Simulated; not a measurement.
The cost of calculations on NbI5

The system is a crystal of composition NbI5. A relaxation of cell and atoms at the r²SCAN+rVV10 level (6 atoms, 8×8×2 k mesh) needed 3.8 min, on 2 threads of an Intel Xeon 6975P-C (Granite Rapids).

Starting cell: 6 atoms, space group C2/m, edges of 7.182, 7.182 and 11.225 Å, angles of 118.9°, 118.9° and 26.3°, 37.08 Å³ per atom. Relaxation of cell and atoms, computed with an electronic-structure code. Further output: fields on a grid. Settings: plane waves to 500 eV with PAW; an 8×8×2 k mesh; no spin polarisation. r²SCAN+rVV10 took 3.8 min on 2 threads of an Intel Xeon 6975P-C (Granite Rapids). Result: relaxed volume 37.08 Å³/atom, no gap.

Starting cell: 6 atoms, space group C2/m, edges of 7.444, 7.444 and 8.404 Å, angles of 107°, 107° and 34.3°, 41.67 Å³ per atom. Relaxation of cell and atoms, run with an electronic-structure code. Further output: fields on a grid. Settings: plane waves to 420 eV with PAW; a 6×6×4 k mesh; no spin polarisation. PBEsol took 6.5 min on 2 threads of an Intel Xeon 6975P-C (Granite Rapids). Result: relaxed volume 37.08 Å³/atom, no gap.

The r²SCAN+rVV10 run was launched with:
    dft run input.yaml --threads 2 --pin off --max-ram 2211MiB --backend cpu --events-out ev --progress --plain --runs-dir out

Each time is the wall time of a single run on a shared host, where other jobs can slow it. The times of the program are those of a development build of December 2026. The results hold for the settings shown, and need not be converged.
